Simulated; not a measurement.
# CH4BeSn at 3 levels of theory: results, times and hardware

CH4BeSn (SMILES [CH3][Be][SnH]) has 7 atoms, and is taken here as neutral and with spin multiplicity 3, which need not be its ground state. A run at the PBE0/def2-TZVPD level (151 basis functions) finished in 11 s, on 1 thread of an AMD EPYC (Zen 3).

Neighbour distances: Be–Sn 2.31 Å, Be–C 1.75 Å, Sn–H 1.77 Å, C–H 1.09 Å. Single points, run with an electronic-structure code. Settings: unrestricted. Hardware for each run: 1 thread of an AMD EPYC (Zen 3).
- r²SCAN-D4 (def2-SVP, 69 functions; no search from other starts; core potential): 5.7 s; energy −269.49211 hartree
- HF (STO-3G, 41 functions): 2.9 s; energy −6017.42486 hartree

No cost ratio is given, since the runs differ in settings.

Another geometry was used too. Neighbour distances: Be–Sn 2.51 Å, Be–C 1.69 Å, Sn–H 1.81 Å, C–H 1.11 Å. Single point, computed with an electronic-structure code. Settings: def2-TZVPD (151 functions); unrestricted; core potential. PBE0 took 11 s on 1 thread of an AMD EPYC (Zen 3). Result: energy −269.44042 hartree.

The PBE0/def2-TZVPD run was launched with `dft run input.yaml --threads 1 --pin off --max-ram 2610MiB --events-out events.jsonl --progress --plain --runs-dir runs`.

Times are wall-clock times, each measured once on a host shared with other jobs, which makes it rough. The times of the program are those of a development build of December 2026. Unless noted, its times include a search for a lower state from other starts. The results hold for the settings shown, and need not be converged.
